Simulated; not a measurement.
# The cost of calculations on Si2PH

Si2PH (SMILES [SiH][Si]#P) has 4 atoms, and is taken here as neutral and with spin multiplicity 1. A run at the r²SCAN-D4/def2-SVP level (59 basis functions) needed 0.64 s, on 1 thread of an Intel Xeon 6975P-C (Granite Rapids). Every run below took under ten seconds.

Neighbour distances: Si–P 2.03 Å, Si–Si 2.23 Å, Si–H 1.52 Å. Single points, run with an electronic-structure code. Hardware for each run: 1 thread of an Intel Xeon 6975P-C (Granite Rapids).

| Method | Basis | Energy (hartree) | HOMO–LUMO gap (eV) | Wall time | Notes |
| --- | --- | --- | --- | --- | --- |
| r²SCAN-D4 | def2-SVP (59 functions) | −920.45906 | 0.92 | 0.64 s | no search from other starts |
| HF | STO-3G (28 functions) | −908.49438 | – | 0.12 s |  |

No ratio is drawn from the two times, since the runs differ in settings.

The r²SCAN-D4/def2-SVP run was launched with `dft run input.yaml --threads 1 --pin off --max-ram 2610MiB --events-out events.jsonl --progress --plain --runs-dir runs`.

Each time is the wall time of a single run on a shared host, where other jobs can slow it. The program was a development build of December 2026, and later builds may differ in speed. Unless noted, its times include a search for a lower state from other starts. The results hold for the settings shown, and need not be converged.
